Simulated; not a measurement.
# What PBE and CCSD(T) cost for Si2NH3

Si2NH3 has 6 atoms, and is taken here as neutral and with spin multiplicity 1. A run at the CCSD(T)/def2-TZVPP level (157 basis functions) needed 6.5 s, on 2 threads of an Arm Neoverse V1. Every run below took under ten seconds.

Neighbour distances: Si–N 1.56 to 1.71 Å, Si–H 1.49 Å. Single points, run with an electronic-structure code. Settings: def2-TZVPP (157 functions). Hardware for each run: 2 threads of an Arm Neoverse V1.

| Method | Energy (hartree) | Correlation energy (hartree) | HOMO–LUMO gap (eV) | Wall time | Notes |
| --- | --- | --- | --- | --- | --- |
| PBE-D4 | −635.22409 | – | – | 1.2 s |  |
| r²SCAN-D4 | −635.50060 | – | – | 2.7 s |  |
| B3LYP-D4 | −635.64265 | – | – | 1.9 s |  |
| PBE0-D4 | −635.27656 | – | 6.34 | 1.9 s |  |
| ωB97M-V | −635.53051 | – | – | 6.5 s |  |
| CCSD(T) | −634.59002 | −0.47308 | – | 6.5 s | 11 frozen orbitals |

On like hardware and at like settings, r²SCAN-D4 took about 2.2 times as long as PBE-D4, ωB97M-V about 5.2 times and CCSD(T) about 5.2 times.

The CCSD(T) run was launched with `dft run in.yaml --threads 2 --pin off --events-out ev --progress --plain --max-ram 4352MiB`.

Times are wall-clock times, each measured once on a host shared with other jobs, which makes it rough. The program was a development build of December 2026, and later builds may differ in speed. Unless noted, its times include a search for a lower state from other starts. Results belong to these settings; their convergence is not shown here.
